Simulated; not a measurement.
C6H7FS at 3 levels of theory: results, times and hardware

C6H7FS (SMILES C#CC1SCCC1F) has 15 atoms, and is taken here as neutral and with spin multiplicity 1. A run at the CCSD(T)/def2-SVP level (151 basis functions) needed 39 s, on 4 threads of an Arm Neoverse V1. Every run below took under a minute.

Neighbour distances: C–S 1.85 to 1.87 Å, C–F 1.39 Å, C–C 1.21 to 1.54 Å, C–H 1.07 to 1.10 Å. Single points, computed with an electronic-structure code. Each run used 4 threads of an Arm Neoverse V1.

Method   Basis                       Energy (hartree)  Correlation energy (hartree)  Wall time  Notes
MP2      def2-TZVPP (357 functions)  −729.71233        −1.39133                      11 s       12 frozen orbitals
CCSD(T)  def2-SVP (151 functions)    −729.01725        −1.21609                      39 s       12 frozen orbitals

No cost ratio is given, since the runs differ in settings.

Another geometry was used too. Neighbour distances: C–S 1.83 to 1.85 Å, C–F 1.37 Å, C–C 1.20 to 1.54 Å, C–H 1.05 to 1.10 Å. Single point, computed with an electronic-structure code. Settings: def2-SVP (151 functions); no search from other starts. r²SCAN-D4 took 2.2 s on 4 threads of an Arm Neoverse V1. Result: energy −730.22346 hartree.

The CCSD(T)/def2-SVP run was launched with:
    dft run input.yaml --threads 4 --pin off --max-ram 7830MiB --events-out events.jsonl --progress --plain --runs-dir runs

Each time is the wall time of a single run on a host shared with other jobs, which makes it rough. The times of the program are those of a development build of December 2026. Unless noted, its times include a search for a lower state from other starts. Results belong to these settings; their convergence is not shown here.
